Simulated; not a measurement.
The cost of calculations on CH5GeNOS

CH5GeNOS (SMILES O=C(S)[NH][GeH3]) has 10 atoms, and is taken here as neutral and with spin multiplicity 1. A run at the CCSD(T)/def2-TZVPP level (253 basis functions) took 4.7 min, on 4 threads of an Arm Neoverse V1.

Neighbour distances include: Ge–N 1.87 Å, C–S 1.80 Å, C–O 1.21 Å, C–N 1.35 Å. Single points, computed with an electronic-structure code. Each one ran with 4 threads of an Arm Neoverse V1.

Method     Basis                       Energy (hartree)  Correlation energy (hartree)  HOMO–LUMO gap (eV)  Dipole (D)  Wall time  Notes
PBE-D4     def2-TZVPP (253 functions)  −2645.72386       –                             5.35                2.34        3.0 s      also forces
r²SCAN-D4  def2-TZVPP (253 functions)  −2646.27379       –                             5.99                2.39        6.5 s      also forces
B3LYP-D4   def2-TZVPP (253 functions)  −2646.47452       –                             7.03                2.45        6.5 s      also forces
PBE0-D4    def2-TZVPP (253 functions)  −2645.81023       –                             7.57                –           4.1 s
ωB97X-V    def2-TZVPP (253 functions)  −2646.08934       –                             12.03               –           10 s
B2PLYP     def2-TZVPP (253 functions)  −2645.77315       –                             –                   –           7.5 s      17 frozen orbitals
MP2        def2-QZVPP (480 functions)  −2644.51277       −1.35350                      –                   –           29 s       17 frozen orbitals
CCSD(T)    def2-TZVPP (253 functions)  −2644.20481       −1.10673                      –                   –           4.7 min    17 frozen orbitals

On like hardware and at like settings, r²SCAN-D4/def2-TZVPP took about 2.2 times as long as PBE-D4/def2-TZVPP, and B3LYP-D4/def2-TZVPP about 2.2 times. No ratio to PBE-D4/def2-TZVPP is drawn for the other higher levels, since the runs differ in settings.

The CCSD(T)/def2-TZVPP run was launched with:
    dft run in.yaml --threads 4 --pin off --events-out ev --progress --plain --max-ram 10444MiB

Each time is the wall time of a single run on a host shared with other jobs, which makes it rough. The program was a development build of December 2026, and later builds may differ in speed. Unless noted, its times include a search for a lower state from other starts. The results hold for the settings shown, and need not be converged.
